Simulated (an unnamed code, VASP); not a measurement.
# What HSE06 cost for Zn2Al14N14O2

The system is an interface cell of composition Zn2Al14N14O2. A run at the HSE06 level (32 atoms, 3×4×1 k mesh) took 28 s in the unnamed code, on one NVIDIA H100 GPU and 2 threads of an AMD EPYC 7R13 (Zen 3).

Cell: 32 atoms, edges of 5.169, 3.230 and 21.212 Å, angles of 90°. Single points with forces, populations and analysis of states, computed with the unnamed code. Settings: a 3×4×1 k mesh; no spin polarisation. Each run used one NVIDIA H100 GPU and 2 threads of an AMD EPYC 7R13 (Zen 3).

| Method | Basis | Gap (eV) | Largest force (eV/Å) | Wall time |
| --- | --- | --- | --- | --- |
| r²SCAN | PAW, 500 eV | 3.37 | 0.163 | 5.9 s |
| HSE06 | PAW, 420 eV | 4.22 | 0.229 | 28 s |

No ratio is drawn from the two times, since the runs differ in settings.

The cell is the same as above. Single points with forces and stress, run with VASP 6.6.1. Settings: no spin polarisation. Hardware for each run: 1 MPI rank on an AMD EPYC (Zen 5).

| Method | Basis | k mesh | Gap (eV) | Largest force (eV/Å) |
| --- | --- | --- | --- | --- |
| PBEsol | PAW (Al, N, O, Zn), 520 eV | 4×6×1 | 2.83 | 0.052 |
| r²SCAN | PAW (Al, N, O, Zn), 580 eV | 3×4×1 | 3.40 | 0.222 |

The HSE06 run was launched with `dft run in.yaml --threads 2 --pin off --max-ram 20900MiB --runs-dir r --events-out ev --progress --plain --backend cuda --devices 0, --max-vram 18GiB`.

Times are wall-clock times, each measured once on a shared host, where other jobs can slow it. Other jobs may have used the GPU too. The unnamed code was a development build of December 2026, and later builds may differ in speed. Gaps lie between the cell's highest filled and lowest empty level on the k mesh. The results hold for the settings shown, and need not be converged.
